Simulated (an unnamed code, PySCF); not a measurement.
# What r²SCAN cost for C5H9OPSi

C5H9OPSi (SMILES C#CC1CCO[SiH]1P) has 17 atoms, and is taken here as neutral and with spin multiplicity 1.

Neighbour distances include: Si–P 2.23 Å, Si–O 1.63 Å, Si–C 1.93 Å, C–O 1.41 Å. Single points, computed with the unnamed code. Each run used 4 threads of an Arm Neoverse V1.
- r²SCAN-D4 (def2-SVP, 165 functions; no search from other starts): 2.9 s; energy −901.37351 hartree
- HF (STO-3G, 57 functions): 0.28 s; energy −888.60162 hartree

No cost ratio is given, since the runs differ in settings.

Neighbour distances include: Si–P 2.23 Å, Si–O 1.63 Å, Si–C 1.93 Å, C–O 1.41 Å. NMR calculation with field gradients, computed with PySCF 2.14.0 (with in-house routines). Settings: pcSseg-1 (195 functions); density fitting; PBE0. Result: mean C shielding 128.1 ppm, mean H shielding 29.02 ppm, HOMO–LUMO gap 7.61 eV.

The r²SCAN-D4/def2-SVP run was launched with `dft run input.yaml --threads 4 --pin off --max-ram 7830MiB --events-out events.jsonl --progress --plain --runs-dir runs`.

Each time is the wall time of a single run on a host shared with other jobs, which makes it rough. The unnamed code was a development build of December 2026, and later builds may differ in speed. Unless noted, its times include a search for a lower state from other starts. The results hold for the settings shown, and need not be converged.
